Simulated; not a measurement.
# What PBE and CCSD(T) cost for Li3Si

Li3Si has 4 atoms, and is taken here with a charge of −1 and with spin multiplicity 1. A run at the CCSD(T)/def2-TZVPD level (94 basis functions) needed 52 s, on 4 threads of an Intel Xeon at 2.5 GHz, building on an earlier run. Every run below took under a minute.

Neighbour distances: Li–Si 2.39 to 2.49 Å, Li–Li 3.14 Å. Single points, run with an electronic-structure code. Settings: def2-TZVPD (94 functions). Each one ran with 4 threads of an Intel Xeon at 2.5 GHz.
- PBE-D4 (no search from other starts; started from an earlier run): 3.5 s; energy −311.81609 hartree, HOMO–LUMO gap 0.06 eV
- r²SCAN-D4 (no search from other starts; started from an earlier run): 4.6 s; energy −311.97942 hartree, HOMO–LUMO gap 0.23 eV
- PBE0-D4: 8.6 s; energy −311.84352 hartree, HOMO–LUMO gap 0.99 eV
- CCSD(T) (5 frozen orbitals; no search from other starts; started from an earlier run): 52 s; energy −311.52074 hartree, correlation energy −0.31801 hartree

No ratio to PBE-D4 is drawn for r²SCAN-D4, PBE0-D4 or CCSD(T), because of different settings or a start from an earlier run. The highest filled level lies above zero in at least one run, where the extra charge is then held only by the finite basis.

The CCSD(T) run was launched with `dft run in.yaml --threads 4 --pin off --events-out ev --progress --plain --max-ram 3916MiB`.

Each time is the wall time of a single run on a shared host, where other jobs can slow it. The times of the program are those of a development build of December 2026. Unless noted, its times include a search for a lower state from other starts. The results hold for the settings shown, and need not be converged.
